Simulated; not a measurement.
C4H2FNO2 at 3 levels of theory: results, times and hardware

C4H2FNO2 (SMILES N#CC1=C(O)C(F)O1) has 10 atoms, and is taken here as neutral and with spin multiplicity 1. A run at the CCSD(T)/def2-SVP level (122 basis functions) needed 75 s, on 2 threads of an Intel Xeon at 2.5 GHz (Skylake/Cascade Lake). Every run below took under five minutes.

Neighbour distances include: C–F 1.35 Å, C–O 1.33 to 1.44 Å, C–N 1.16 Å, C–C 1.35 to 1.52 Å. Single points, run with an electronic-structure code. Hardware for each run: 2 threads of an Intel Xeon at 2.5 GHz (Skylake/Cascade Lake).

Method   Basis                       Energy (hartree)  Correlation energy (hartree)  Wall time  Notes
MP2      def2-TZVPP (276 functions)  −457.84219        −1.51257                      38 s       8 frozen orbitals
CCSD(T)  def2-SVP (122 functions)    −457.05523        −1.27526                      75 s       8 frozen orbitals

No ratio is drawn from the two times, since the runs differ in settings.

Another geometry was used too. Neighbour distances include: C–F 1.35 Å, C–O 1.33 to 1.42 Å, C–N 1.15 Å, C–C 1.35 to 1.51 Å. Single point, computed with an electronic-structure code. Settings: def2-SVP (122 functions); no search from other starts. r²SCAN-D4 took 8.2 s on 2 threads of an Intel Xeon at 2.5 GHz (Skylake/Cascade Lake). Result: energy −457.98395 hartree, HOMO–LUMO gap 3.55 eV.

The CCSD(T)/def2-SVP run was launched with:
    dft run input.yaml --threads 2 --pin off --max-ram 5220MiB --events-out events.jsonl --progress --plain --runs-dir runs

Each time is the wall time of a single run on a shared host, where other jobs can slow it. The times of the program are those of a development build of December 2026. Unless noted, its times include a search for a lower state from other starts. Results belong to these settings; their convergence is not shown here.
